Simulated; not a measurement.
# Timings for Si2PH4: HF and r²SCAN

Si2PH4 (SMILES [Si]#[PH][SiH3]) has 7 atoms, and is taken here as neutral and with spin multiplicity 2. A run at the r²SCAN-D4/def2-SVP level (74 basis functions) needed 2.4 s, on 1 thread of an Intel Xeon 6975P-C (Granite Rapids). Every run below took under ten seconds.

Neighbour distances: Si–P 2.23 Å, P–H 1.39 Å, Si–H 1.46 to 1.47 Å. Single points, run with an electronic-structure code. Settings: unrestricted. Hardware for each run: 1 thread of an Intel Xeon 6975P-C (Granite Rapids).

| Method | Basis | Energy (hartree) | Wall time | Notes |
| --- | --- | --- | --- | --- |
| r²SCAN-D4 | def2-SVP (74 functions) | −922.29793 | 2.4 s | no search from other starts |
| HF | STO-3G (31 functions) | −910.37273 | 0.34 s |  |

No ratio is drawn from the two times, since the runs differ in settings.

The r²SCAN-D4/def2-SVP run was launched with `dft run input.yaml --threads 1 --pin off --max-ram 2610MiB --events-out events.jsonl --progress --plain --runs-dir runs`.

Each time is the wall time of a single run on a shared host, where other jobs can slow it. The program was a development build of December 2026, and later builds may differ in speed. Unless noted, its times include a search for a lower state from other starts. Results belong to these settings; their convergence is not shown here.
